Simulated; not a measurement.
# Timings for C31H19F3OSe4: PBE and PBE0

C31H19F3OSe4 has 58 atoms, and is taken here with a charge of +1 and with spin multiplicity 2. A run at the PBE0-D4/def2-SVP level (713 basis functions) finished in 16 s, on one NVIDIA H100 GPU and 4 threads of an AMD EPYC 7R13 (Zen 3). Every run below took under a minute.

Neighbour distances include: C–Se 1.79 to 2.00 Å, C–F 1.32 to 1.35 Å, C–O 1.36 to 1.42 Å, C–C 1.34 to 1.46 Å. Single points, computed with an electronic-structure code. Settings: def2-SVP (713 functions); unrestricted; no search from other starts; density fitting. Hardware for each run: one NVIDIA H100 GPU and 4 threads of an AMD EPYC 7R13 (Zen 3).

| Method | Energy (hartree) | Wall time | Notes |
| --- | --- | --- | --- |
| PBE-D4 | −11167.77430 | 7.5 s | started from an earlier run |
| PBE0-D4 | −11168.10123 | 16 s |  |

No cost ratio is given, since the runs differ in settings.

The PBE0-D4 run was launched with `dft run in.yaml --threads 4 --pin off --events-out ev --progress --plain --max-ram 63488MiB --backend cuda --devices 0, --max-vram 37GiB`.

Each time is the wall time of a single run on a host shared with other jobs, which makes it rough. Other jobs may have used the GPU too. The times of the program are those of a development build of December 2026. Results belong to these settings; their convergence is not shown here.
